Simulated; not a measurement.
C3H5FOSi: results and run times by method

C3H5FOSi (SMILES FC1C=C1O[SiH3]) has 11 atoms, and is taken here as neutral and with spin multiplicity 1. A run at the CCSD(T)/def2-SVP level (113 basis functions) finished in 15 s, on 2 threads of an Intel Xeon at 2.7 GHz.

Neighbour distances include: Si–O 1.70 Å, C–F 1.39 Å, C–O 1.33 Å, C–C 1.31 to 1.49 Å. Single points, computed with an electronic-structure code. Hardware for each run: 2 threads of an Intel Xeon at 2.7 GHz.

Method   Basis                       Energy (hartree)  Correlation energy (hartree)  Wall time  Notes
MP2      def2-TZVPP (267 functions)  −580.88739        −1.07494                      7.8 s      10 frozen orbitals
CCSD(T)  def2-SVP (113 functions)    −580.28115        −0.92366                      15 s       10 frozen orbitals

No cost ratio is given, since the runs differ in settings.

Another geometry was used too. Neighbour distances include: Si–O 1.65 Å, C–F 1.39 Å, C–O 1.30 Å, C–C 1.31 to 1.49 Å. Single point, computed with an electronic-structure code. Settings: def2-SVP (113 functions); no search from other starts. r²SCAN-D4 took 2.8 s on 2 threads of an Intel Xeon at 2.7 GHz. Result: energy −581.31800 hartree.

The CCSD(T)/def2-SVP run was launched with:
    dft run input.yaml --threads 2 --pin off --max-ram 4350MiB --events-out events.jsonl --progress --plain --runs-dir runs

Each time is the wall time of a single run on a shared host, where other jobs can slow it. The times of the program are those of a development build of December 2026. Unless noted, its times include a search for a lower state from other starts. The results hold for the settings shown, and need not be converged.
